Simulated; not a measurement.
# SiPH2F: results and run times by method

SiPH2F (SMILES F[Si]P) has 5 atoms, and is taken here as neutral and with spin multiplicity 1. A run at the CCSD(T)/def2-TZVPP level (143 basis functions) needed 50 s, on 1 thread of an AMD EPYC (Zen 3). Every run below took under a minute.

Neighbour distances: Si–P 2.25 Å, Si–F 1.64 Å, P–H 1.39 Å. Single points, computed with an electronic-structure code. Each one ran with 1 thread of an AMD EPYC (Zen 3).

| Method | Basis | Energy (hartree) | Wall time | Notes |
| --- | --- | --- | --- | --- |
| r²SCAN-D4 | def2-SVP (60 functions) | −731.51758 | 2.9 s | no search from other starts |
| HF | STO-3G (25 functions) | −721.68476 | 0.78 s |  |

No ratio is drawn from the two times, since the runs differ in settings.

Another geometry was used too. Neighbour distances: Si–P 2.34 Å, Si–F 1.66 Å, P–H 1.44 Å. Single point, run with an electronic-structure code. Settings: def2-TZVPP (143 functions). CCSD(T) (11 frozen orbitals) took 50 s on 1 thread of an AMD EPYC (Zen 3). Result: energy −730.91463 hartree, correlation energy −0.56025 hartree.

The CCSD(T)/def2-TZVPP run was launched with `dft run input.yaml --threads 1 --pin off --max-ram 2610MiB --events-out events.jsonl --progress --plain --runs-dir runs`.

Each time is the wall time of a single run on a shared host, where other jobs can slow it. The times of the program are those of a development build of December 2026. Unless noted, its times include a search for a lower state from other starts. The results hold for the settings shown, and need not be converged.
